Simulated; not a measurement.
Sn5H2: results and run times by method

Sn5H2 has 7 atoms, and is taken here as neutral and with spin multiplicity 1. A run at the CCSD(T)/def2-SVP level (140 basis functions) finished in 97 s, on 4 threads of an Arm Neoverse V1, building on an earlier run.

Neighbour distances: Sn–Sn 2.77 to 3.38 Å, Sn–H 1.76 to 2.09 Å. Single points, run with an electronic-structure code. Settings: no search from other starts; core potential; started from an earlier run. Hardware for each run: 4 threads of an Arm Neoverse V1.

Method      Basis                      Energy (hartree)  Correlation energy (hartree)  HOMO–LUMO gap (eV)  Dipole (D)  Wall time  Notes
LDA         def2-TZVP (262 functions)  −1071.20501       –                             1.23                –           2.8 s
PBE-D4      def2-TZVP (262 functions)  −1072.87148       –                             1.27                0.61        6.5 s      also forces
r²SCAN-D4   def2-TZVP (262 functions)  −1073.25663       –                             1.43                –           11 s
HSE06-D4    def2-TZVP (262 functions)  −1072.88900       –                             1.77                –           12 s
PBE0-D4     def2-TZVP (262 functions)  −1072.89424       –                             2.46                –           14 s
r²SCAN0-D4  def2-TZVP (262 functions)  −1073.10806       –                             2.55                –           16 s
MP2         def2-TZVP (262 functions)  −1069.63362       −1.64097                      –                   –           17 s       20 frozen orbitals
CCSD(T)     def2-SVP (140 functions)   −1068.56704       −0.60507                      –                   –           97 s       20 frozen orbitals

No ratio to PBE-D4/def2-TZVP is drawn for the higher levels, since the runs differ in settings.

The CCSD(T)/def2-SVP run was launched with:
    dft run in.yaml --threads 4 --pin off --events-out ev --progress --plain --max-ram 4787MiB

Each time is the wall time of a single run on a host shared with other jobs, which makes it rough. The times of the program are those of a development build of December 2026. Results belong to these settings; their convergence is not shown here.
